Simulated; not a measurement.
# How long does r²SCAN take for C7H13?

C7H13 (SMILES C=C(C)C[C+](C)C) has 20 atoms, and is taken here with a charge of +1 and with spin multiplicity 1. A run at the r²SCAN-D4/def2-SVP level (163 basis functions) took 2.7 s, on 4 threads of an Arm Neoverse V2. Every run below took under ten seconds.

Neighbour distances: C–C 1.33 to 1.55 Å, C–H 1.08 to 1.10 Å. Single points, run with an electronic-structure code. Hardware for each run: 4 threads of an Arm Neoverse V2.

| Method | Basis | Energy (hartree) | Wall time | Notes |
| --- | --- | --- | --- | --- |
| r²SCAN-D4 | def2-SVP (163 functions) | −273.89132 | 2.7 s | no search from other starts |
| HF | STO-3G (48 functions) | −269.15462 | 0.34 s |  |

No cost ratio is given, since the runs differ in settings.

The r²SCAN-D4/def2-SVP run was launched with `dft run input.yaml --threads 4 --pin off --max-ram 7830MiB --events-out events.jsonl --progress --plain --runs-dir runs`.

Times are wall-clock times, each measured once on a shared host, where other jobs can slow it. The program was a development build of December 2026, and later builds may differ in speed. Unless noted, its times include a search for a lower state from other starts. Results belong to these settings; their convergence is not shown here.
